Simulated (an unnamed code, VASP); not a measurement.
# How long does PBE0 take for CuGe12Te12?

The system is a supercell of composition CuGe12Te12 with a charge of +1 per cell. A run at the PBE0 level (25 atoms, 1×1×1 k mesh) needed 10 min in VASP, with 1 MPI rank on an Intel Xeon Platinum 8375C (Ice Lake).

Cell: 25 atoms, edges of 8.454, 8.454 and 10.941 Å, angles of 90°, 90° and 120°, 27.09 Å³ per atom. Single point with forces, stress and fields on a grid, run with VASP 6.6.1. Settings: plane waves to 520 eV with PAW (Cu, Ge_d, Te); a 1×1×1 k mesh; no spin polarisation. PBE0 (PRECFOCK = Fast) took 10 min with 1 MPI rank on an Intel Xeon Platinum 8375C (Ice Lake). Result: largest force 0.241 eV/Å.

The time of PBE0 includes a first step with PBE, which took 2.3 min.

Starting cell: 25 atoms, edges of 8.454, 8.454 and 10.941 Å, angles of 90°, 90° and 120°, 27.09 Å³ per atom. Its atoms' positions may differ from those above. Relaxation of the atoms, computed with the unnamed code. Settings: plane waves to 420 eV with PAW (an earlier set); a 1×1×1 k mesh; no spin polarisation; PBE. Result: gap 2.07 eV.

Each step of the PBE0 run was launched with `mpirun -np 1 vasp_gam > vasp.out`.

Each time is the wall time of a single run on a shared host, where other jobs can slow it. The unnamed code was a development build of December 2026. Gaps lie between the cell's highest filled and lowest empty level on the k mesh. The 1×1×1 mesh is coarse, and a denser one would cost more. Results belong to these settings; their convergence is not shown here.
